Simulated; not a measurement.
# The cost of calculations on FeP

The system is a crystal of composition FeP. A run at the r²SCAN level (2 atoms, 15×15×13 k mesh) needed 1.9 min, on 2 threads of an Arm Neoverse V1. Every run below took under five minutes.

Cell: 2 atoms, space group P-6m2, edges of 3.169, 3.169 and 2.755 Å, angles of 90°, 90° and 120°, 11.98 Å³ per atom. Single point with forces, stress and populations, computed with an electronic-structure code. Settings: all-electron LAPW; a 15×15×13 k mesh; spin-polarised. r²SCAN took 1.9 min on 2 threads of an Arm Neoverse V1. Result: no gap, pressure −0.5 GPa, net moment 1.33 μB.

Another cell: 2 atoms, space group P-6m2, edges of 3.106, 3.106 and 2.473 Å, angles of 90°, 90° and 120°, 10.33 Å³ per atom. Single point with forces, stress and populations, run with an electronic-structure code. Settings: all-electron LAPW; a 16×16×14 k mesh; spin-polarised. PBE took 1.8 min on 2 threads of an Arm Neoverse V1. Result: no gap, pressure 38.1 GPa.

The r²SCAN run was launched with `dft run input.yaml --threads 2 --pin off --max-ram 7168MiB --backend cpu --events-out ev --progress --plain --runs-dir out`.

Times are wall-clock times, each measured once on a shared host, where other jobs can slow it. The program was a development build of December 2026, and later builds may differ in speed. With spin, its times can include a search for a lower state. Some runs may not have reached the lowest state. The results hold for the settings shown, and need not be converged.
